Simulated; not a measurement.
# How long does B3LYP take for CH6ClSi?

CH6ClSi has 9 atoms, and is taken here as neutral and with spin multiplicity 2. A geometry optimisation at the B3LYP-D4/def2-SVP level (80 basis functions) finished in 20 s, on 2 threads of an Arm Neoverse V2. Every run below took under five minutes.

Neighbour distances at the start: Si–C 1.89 Å, Cl–H 1.34 Å, Si–H 1.49 Å, C–H 1.10 Å. No bond of normal length joins CH5Si and HCl, which come within 2.66 Å. Geometry optimisation, run with an electronic-structure code. Settings: def2-SVP (80 functions); unrestricted. B3LYP-D4 took 20 s on 2 threads of an Arm Neoverse V2. Result: energy −791.13908 hartree, dipole 1.69 D.

Neighbour distances at the start: Si–C 1.88 Å, Cl–H 1.31 Å, Si–H 1.50 Å, C–H 1.10 Å. No bond of normal length joins HCl and CH5Si, which come within 2.97 Å. Geometry optimisation, computed with an electronic-structure code. Settings: def2-SVP (80 functions); unrestricted. PBE0 took 59 s on 2 threads of an Intel Xeon Platinum 8488C (Sapphire Rapids). Result: energy −790.76313 hartree, dipole 1.29 D.

The B3LYP-D4 run was launched with `dft run input.yaml --threads 2 --pin off --max-ram 3072MiB --backend cpu --events-out ev --progress --plain --runs-dir out`.

Each time is the wall time of a single run on a shared host, where other jobs can slow it. The times of the program are those of a development build of December 2026. Unless noted, its times include a search for a lower state from other starts. Results belong to these settings; their convergence is not shown here.
